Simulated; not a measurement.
# Timings for CHAlN: HF and r²SCAN

CHAlN (SMILES N#[C][AlH+]) has 4 atoms, and is taken here with a charge of +1 and with spin multiplicity 1. A run at the r²SCAN-D4/def2-SVP level (51 basis functions) took 1.8 s, on 1 thread of an Intel Xeon at 2.5 GHz (Skylake/Cascade Lake). Every run below took under ten seconds.

Neighbour distances: Al–C 1.94 Å, C–N 1.15 Å, Al–H 1.54 Å. Single points, run with an electronic-structure code. Each run used 1 thread of an Intel Xeon at 2.5 GHz (Skylake/Cascade Lake).
- r²SCAN-D4 (def2-SVP, 51 functions; no search from other starts): 1.8 s; energy −335.30028 hartree
- HF (STO-3G, 20 functions): 0.25 s; energy −330.52725 hartree

No cost ratio is given, since the runs differ in settings.

The r²SCAN-D4/def2-SVP run was launched with `dft run input.yaml --threads 1 --pin off --max-ram 2610MiB --events-out events.jsonl --progress --plain --runs-dir runs`.

Each time is the wall time of a single run on a host shared with other jobs, which makes it rough. The times of the program are those of a development build of December 2026. Unless noted, its times include a search for a lower state from other starts. Results belong to these settings; their convergence is not shown here.
